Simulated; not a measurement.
How long does CCSD(T) take for C2H7InO2?

C2H7InO2 (SMILES C[CH2][In]([OH])[OH]) has 12 atoms, and is taken here as neutral and with spin multiplicity 1. A run at the CCSD(T)/def2-TZVPP level (272 basis functions) took 7.2 min, on 4 threads of an Arm Neoverse V1. Every run below took under ten minutes.

Neighbour distances include: In–O 1.99 Å, In–C 2.14 Å, C–C 1.52 Å, O–H 0.96 Å. Single points, run with an electronic-structure code. Settings: core potential. Each run used 4 threads of an Arm Neoverse V1.

Method      Basis                       Energy (hartree)  Correlation energy (hartree)  HOMO–LUMO gap (eV)  Dipole (D)  Wall time  Notes
LDA         def2-TZVPP (272 functions)  −418.98239        –                             4.51                –           1.6 s
BLYP-D4     def2-TZVPP (272 functions)  −421.04440        –                             4.45                –           2.7 s
B97M-V      def2-TZVPP (272 functions)  −421.09532        –                             5.02                –           12 s
r²SCAN-D4   def2-TZVPP (272 functions)  −421.09058        –                             5.18                0.89        6.5 s      also forces
HF          def2-TZVPP (272 functions)  −418.86987        –                             –                   0.84        4.1 s      also forces
HSE06-D4    def2-TZVPP (272 functions)  −420.87204        –                             6.28                –           4.1 s
PBE0-D4     def2-TZVPP (272 functions)  −420.88558        –                             7.05                –           3.8 s
r²SCAN0-D4  def2-TZVPP (272 functions)  −421.02307        –                             7.39                –           6.0 s
B2PLYP      def2-TZVPP (272 functions)  −420.75606        –                             –                   –           7.5 s      8 frozen orbitals
MP2         def2-QZVPP (520 functions)  −420.27269        −1.38958                      –                   –           41 s       8 frozen orbitals
RPA@PBE     def2-TZVPP (272 functions)  −420.54824        −1.74960                      –                   –           11 s       8 frozen orbitals
CCSD(T)     def2-TZVPP (272 functions)  −420.06647        −1.19659                      –                   –           7.2 min    8 frozen orbitals

At the same numerical settings on the same kind of machine, B2PLYP/def2-TZVPP took about 4.7 times as long as LDA/def2-TZVPP, RPA@PBE/def2-TZVPP about 6.6 times and CCSD(T)/def2-TZVPP about 270 times. No ratio to LDA/def2-TZVPP is drawn for r²SCAN-D4/def2-TZVPP or MP2/def2-QZVPP, since the runs differ in settings.

The CCSD(T)/def2-TZVPP run was launched with:
    dft run in.yaml --threads 4 --pin off --events-out ev --progress --plain --max-ram 10444MiB

Times are wall-clock times, each measured once on a shared host, where other jobs can slow it. The program was a development build of December 2026, and later builds may differ in speed. Unless noted, its times include a search for a lower state from other starts. The results hold for the settings shown, and need not be converged.
